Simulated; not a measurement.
# The cost of calculations on CH4AlS

CH4AlS (SMILES [CH3][AlH][S]) has 7 atoms, and is taken here as neutral and with spin multiplicity 2. A run at the CCSD(T)/def2-TZVPP level (171 basis functions) needed 70 s, on 2 threads of an Arm Neoverse V2. Every run below took under five minutes.

Neighbour distances: Al–S 2.18 Å, Al–C 1.95 Å, Al–H 1.59 Å, C–H 1.09 Å. Single points, computed with an electronic-structure code. Settings: def2-TZVPP (171 functions); unrestricted. Each run used 2 threads of an Arm Neoverse V2.
- PBE-D4: 6.0 s; energy −680.80268 hartree
- r²SCAN-D4: 12 s; energy −681.09096 hartree
- B3LYP-D4: 7.5 s; energy −681.22382 hartree
- PBE0-D4: 7.0 s; energy −680.86723 hartree
- ωB97M-V: 34 s; energy −681.10078 hartree
- CCSD(T) (11 frozen orbitals): 70 s; energy −680.16830 hartree, correlation energy −0.46210 hartree

No ratio to PBE-D4 is drawn for the higher levels, because of different settings or searches for a lower state.

The CCSD(T) run was launched with `dft run in.yaml --threads 2 --pin off --events-out ev --progress --plain --max-ram 4352MiB`.

Times are wall-clock times, each measured once on a host shared with other jobs, which makes it rough. The program was a development build of December 2026, and later builds may differ in speed. Unless noted, its times include a search for a lower state from other starts. The results hold for the settings shown, and need not be converged.
